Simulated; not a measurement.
The cost of calculations on CBP

CBP has 3 atoms, and is taken here with a charge of +1 and with spin multiplicity 2. A run at the CCSD(T)/def2-QZVPP level (184 basis functions) took 73 s, on 4 threads of an Arm Neoverse V2.

Neighbour distances: C–P 1.55 Å, B–C 1.53 Å. Single points, computed with an electronic-structure code. Settings: unrestricted.

Method   Basis                       Energy (hartree)  Correlation energy (hartree)  Wall time  Hardware                                            Notes
BLYP     def2-QZVPP (184 functions)  −403.86435        –                             5.5 s      1 thread, Arm Neoverse V2
PBE      def2-QZVPP (184 functions)  −403.62133        –                             6.0 s      1 thread, Arm Neoverse V2
B97M-V   def2-QZVPP (184 functions)  −403.78854        –                             17 s       1 thread, Arm Neoverse V2
r²SCAN   def2-QZVPP (184 functions)  −403.79862        –                             13 s       1 thread, Arm Neoverse V2
HF       def2-QZVPP (184 functions)  −402.90112        –                             21 s       1 thread, Arm Neoverse V2
B3LYP    def2-QZVPP (184 functions)  −403.88603        –                             12 s       1 thread, Arm Neoverse V2
PBE0     def2-QZVPP (184 functions)  −403.64437        –                             8.5 s      1 thread, Arm Neoverse V2
ωB97M-V  def2-QZVPP (184 functions)  −403.82010        –                             21 s       1 thread, Arm Neoverse V2
B2PLYP   def2-QZVPP (184 functions)  −403.69425        –                             31 s       1 thread, Arm Neoverse V2                           7 frozen orbitals
CCSD(T)  def2-TZVPP (104 functions)  −403.23710        −0.34745                      15 s       1 × NVIDIA H100 + 2 threads, AMD EPYC 7R13 (Zen 3)  7 frozen orbitals
CCSD(T)  def2-QZVPP (184 functions)  −403.26646        −0.36534                      73 s       4 threads, Arm Neoverse V2                          7 frozen orbitals

No ratio to PBE/def2-QZVPP is drawn for the higher levels, because of different hardware or settings or searches for a lower state. ⟨S²⟩ of the unrestricted determinant reaches 1.32, against 0.75 for a pure spin state. The T1 diagnostic reaches 0.076, so coupled cluster is less dependable here than usual.

The CCSD(T)/def2-QZVPP run was launched with:
    dft run in.yaml --threads 4 --pin off --events-out ev --progress --plain --max-ram 9574MiB

Each time is the wall time of a single run on a host shared with other jobs, which makes it rough. Other jobs may have used the GPU too. The times of the program are those of a development build of December 2026. Unless noted, its times include a search for a lower state from other starts. Results belong to these settings; their convergence is not shown here.
